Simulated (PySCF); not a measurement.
# The cost of calculations on C5H6F3O2

C5H6F3O2 (SMILES FC[C+]1OC(F)C(CF)O1) has 16 atoms, and is taken here with a charge of +1 and with spin multiplicity 1. An NMR calculation at the PBE0/pcSseg-1 level (200 basis functions) finished in 44 s in PySCF, on 1 thread of an Arm Neoverse V1.

Neighbour distances: C–F 1.34 to 1.37 Å, C–O 1.28 to 1.45 Å, C–C 1.49 to 1.55 Å, C–H 1.09 to 1.10 Å. NMR calculations with field gradients, run with PySCF 2.14.0 (with in-house routines). Settings: density fitting.

| Method | Basis | Mean C shielding (ppm) | Mean H shielding (ppm) | HOMO–LUMO gap (eV) | Wall time | Hardware | Notes |
| --- | --- | --- | --- | --- | --- | --- | --- |
| revPBE | pcSseg-0 (102 functions) | 65.5 | 26.25 | 4.42 | 14 s | 1 thread, Arm Neoverse V2 | continuum solvent, acetone; also a triplet excitation |
| PBE0 | pcSseg-1 (200 functions) | 69.7 | 25.38 | 7.49 | 44 s | 1 thread, Arm Neoverse V1 |  |

No cost ratio is given, since the runs differ in hardware and settings.

Times are wall-clock times, each measured once on a host shared with other jobs, which makes it rough. The results hold for the settings shown, and need not be converged.
